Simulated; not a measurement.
# The cost of calculations on C3H9B2F2N

C3H9B2F2N (SMILES CC(CBN)B(F)F) has 17 atoms, and is taken here as neutral and with spin multiplicity 1. A run at the CCSD(T)/def2-SVP level (157 basis functions) needed 66 s, on 4 threads of an Arm Neoverse V1.

Neighbour distances include: B–F 1.33 Å, C–C 1.55 Å, B–N 1.40 Å, B–C 1.57 to 1.59 Å. Single points, computed with an electronic-structure code. Each run used 4 threads of an Arm Neoverse V1.

| Method | Basis | Energy (hartree) | Correlation energy (hartree) | Wall time | Notes |
| --- | --- | --- | --- | --- | --- |
| MP2 | def2-TZVPP (374 functions) | −423.32668 | −1.42542 | 12 s | 8 frozen orbitals |
| CCSD(T) | def2-SVP (157 functions) | −422.63502 | −1.22855 | 66 s | 8 frozen orbitals |

No ratio is drawn from the two times, since the runs differ in settings.

Another geometry was used too. Neighbour distances include: B–F 1.32 Å, C–C 1.53 to 1.55 Å, B–N 1.38 Å, B–C 1.58 to 1.59 Å. Single point, computed with an electronic-structure code. Settings: def2-SVP (157 functions); no search from other starts. r²SCAN-D4 took 2.3 s on 4 threads of an Arm Neoverse V1. Result: energy −423.51143 hartree.

The CCSD(T)/def2-SVP run was launched with `dft run input.yaml --threads 4 --pin off --max-ram 7830MiB --events-out events.jsonl --progress --plain --runs-dir runs`.

Each time is the wall time of a single run on a shared host, where other jobs can slow it. The times of the program are those of a development build of December 2026. Unless noted, its times include a search for a lower state from other starts. The results hold for the settings shown, and need not be converged.
